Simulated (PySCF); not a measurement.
# The cost of calculations on C5H7N

C5H7N (SMILES [H]N=CC1C=CC1) has 13 atoms, and is taken here as neutral and with spin multiplicity 1. An NMR calculation at the PBE0/pcSseg-1 level (137 basis functions) needed 19 s in PySCF, on 1 thread of an Arm Neoverse V1. Every run below took under a minute.

Neighbour distances: C–N 1.25 Å, C–C 1.33 to 1.56 Å, N–H 1.02 Å, C–H 1.07 to 1.09 Å. NMR calculations, computed with PySCF 2.14.0 (with in-house routines). Settings: pcSseg-1 (137 functions); density fitting. Each one ran with 1 thread of an Arm Neoverse V1.

| Method | Mean C shielding (ppm) | Mean H shielding (ppm) | HOMO–LUMO gap (eV) | Wall time | Notes |
| --- | --- | --- | --- | --- | --- |
| KT2 | 77.0 | 26.00 | 4.68 | 24 s | continuum solvent, chloroform |
| BHandHLYP | 72.9 | 26.37 | 9.38 | 11 s |  |
| PBE0 | 73.6 | 26.08 | 6.91 | 19 s | also field gradients and fields on a grid |
| ωB97X-D | 73.6 | 26.23 | 10.66 | 16 s |  |

No ratio to KT2 is drawn for BHandHLYP, PBE0 or ωB97X-D, since the runs differ in settings.

Each time is the wall time of a single run on a shared host, where other jobs can slow it. The results hold for the settings shown, and need not be converged.
